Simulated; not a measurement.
# How long does CCSD(T) take for C5H9FS?

C5H9FS (SMILES CC1SC(F)C1C) has 16 atoms, and is taken here as neutral and with spin multiplicity 1. A run at the CCSD(T)/def2-SVP level (147 basis functions) needed 31 s, on 4 threads of an Arm Neoverse V1.

Neighbour distances: C–S 1.83 to 1.85 Å, C–F 1.36 Å, C–C 1.51 to 1.55 Å, C–H 1.10 Å. Single points, run with an electronic-structure code. Hardware for each run: 4 threads of an Arm Neoverse V1.

| Method | Basis | Energy (hartree) | Correlation energy (hartree) | Wall time | Notes |
| --- | --- | --- | --- | --- | --- |
| MP2 | def2-TZVPP (354 functions) | −692.93131 | −1.27888 | 9.9 s | 11 frozen orbitals |
| CCSD(T) | def2-SVP (147 functions) | −692.29600 | −1.12150 | 31 s | 11 frozen orbitals |

No cost ratio is given, since the runs differ in settings.

Another geometry was used too. Neighbour distances: C–S 1.83 to 1.85 Å, C–F 1.36 Å, C–C 1.51 to 1.54 Å, C–H 1.09 Å. Single point, run with an electronic-structure code. Settings: def2-SVP (147 functions); no search from other starts. r²SCAN-D4 took 2.0 s on 4 threads of an Arm Neoverse V1. Result: energy −693.43135 hartree.

The CCSD(T)/def2-SVP run was launched with `dft run input.yaml --threads 4 --pin off --max-ram 7830MiB --events-out events.jsonl --progress --plain --runs-dir runs`.

Times are wall-clock times, each measured once on a host shared with other jobs, which makes it rough. The program was a development build of December 2026, and later builds may differ in speed. Unless noted, its times include a search for a lower state from other starts. The results hold for the settings shown, and need not be converged.
